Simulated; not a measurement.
# Timings for C2H3FSiZn: MP2 and CCSD(T)

C2H3FSiZn has 8 atoms, and is taken here as neutral and with spin multiplicity 1. A run at the CCSD(T)/def2-SVP level (106 basis functions) took 51 s, on 2 threads of an AMD EPYC (Zen 3).

Neighbour distances include: Zn–Si 2.36 Å, Zn–C 2.00 to 2.47 Å, Si–F 1.64 Å, Si–C 1.91 Å. Single points, run with an electronic-structure code. Each one ran with 2 threads of an AMD EPYC (Zen 3).

| Method | Basis | Energy (hartree) | Correlation energy (hartree) | Wall time | Notes |
| --- | --- | --- | --- | --- | --- |
| MP2 | def2-TZVPP (241 functions) | −2245.22975 | −1.51795 | 30 s | 13 frozen orbitals |
| CCSD(T) | def2-SVP (106 functions) | −2244.08795 | −0.94331 | 51 s | 13 frozen orbitals |

No ratio is drawn from the two times, since the runs differ in settings.

The CCSD(T)/def2-SVP run was launched with `dft run input.yaml --threads 2 --pin off --max-ram 4350MiB --events-out events.jsonl --progress --plain --runs-dir runs`.

Each time is the wall time of a single run on a shared host, where other jobs can slow it. The program was a development build of December 2026, and later builds may differ in speed. Unless noted, its times include a search for a lower state from other starts. Results belong to these settings; their convergence is not shown here.
